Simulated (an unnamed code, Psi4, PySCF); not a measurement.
What PBE cost for CHBrO

CHBrO (SMILES O=CBr) has 4 atoms, and is taken here as neutral and with spin multiplicity 1.

Neighbour distances: C–Br 1.93 Å, C–O 1.18 Å, C–H 1.09 Å. Single points, computed with Psi4 1.11.

Method  Basis                       Energy (hartree)  Correlation energy (hartree)  HOMO–LUMO gap (eV)  Dipole (D)  Wall time  Hardware                                               Notes
PBE     6-31G* (62 functions)       −2687.25780       –                             4.60                1.70        9.3 s      1 thread, Intel Xeon Platinum 8488C (Sapphire Rapids)  also forces
HF      cc-pVTZ (117 functions)     −2685.80535       –                             14.68               2.13        88 s       1 thread, Intel Xeon Platinum 8488C (Sapphire Rapids)  also forces
B3LYP   6-31G* (67 functions)       −2687.80158       –                             6.69                1.81        11 s       1 thread, Intel Xeon Platinum 8259CL (Cascade Lake)    Cartesian functions
M06-2X  aug-cc-pVDZ (91 functions)  −2688.06908       –                             9.32                1.86        42 s       1 thread, Intel Xeon Platinum 8259CL (Cascade Lake)
MP3     6-31G** (70 functions)      −2685.97097       −0.56660                      –                   –           50 s       1 thread, Intel Xeon Platinum 8259CL (Cascade Lake)    -1 frozen orbital; Cartesian functions; also forces

No ratio to PBE/6-31G* is drawn for B3LYP/6-31G*, M06-2X/aug-cc-pVDZ or MP3/6-31G**, since the runs differ in hardware and settings.

Another geometry was used too. Neighbour distances: C–Br 1.94 Å, C–O 1.18 Å, C–H 1.11 Å. Single points, computed with the unnamed code. Each one ran with 1 thread of an Intel Xeon at 2.5 GHz (Skylake/Cascade Lake).

Method   Basis                       Energy (hartree)  Correlation energy (hartree)  HOMO–LUMO gap (eV)  Dipole (D)  Notes
PBE0     def2-TZVPD (143 functions)  −2687.70215       –                             7.04                1.77        also forces
CCSD(T)  def2-TZVPP (124 functions)  −2686.46246       −0.69905                      –                   –           11 frozen orbitals

Neighbour distances: C–Br 1.93 Å, C–O 1.18 Å, C–H 1.09 Å. Single point, run with PySCF 2.14.0. Settings: aug-cc-pVTZ (174 functions), MP2 (11 frozen orbitals). Result: energy −2686.43833 hartree, correlation energy −0.63076 hartree.

The CCSD(T)/def2-TZVPP run was launched with:
    dft run input.yaml --threads 1 --pin off --max-ram 2610MiB --events-out events.jsonl --progress --plain --runs-dir runs

Each time is the wall time of a single run on a host shared with other jobs, which makes it rough. Results belong to these settings; their convergence is not shown here.
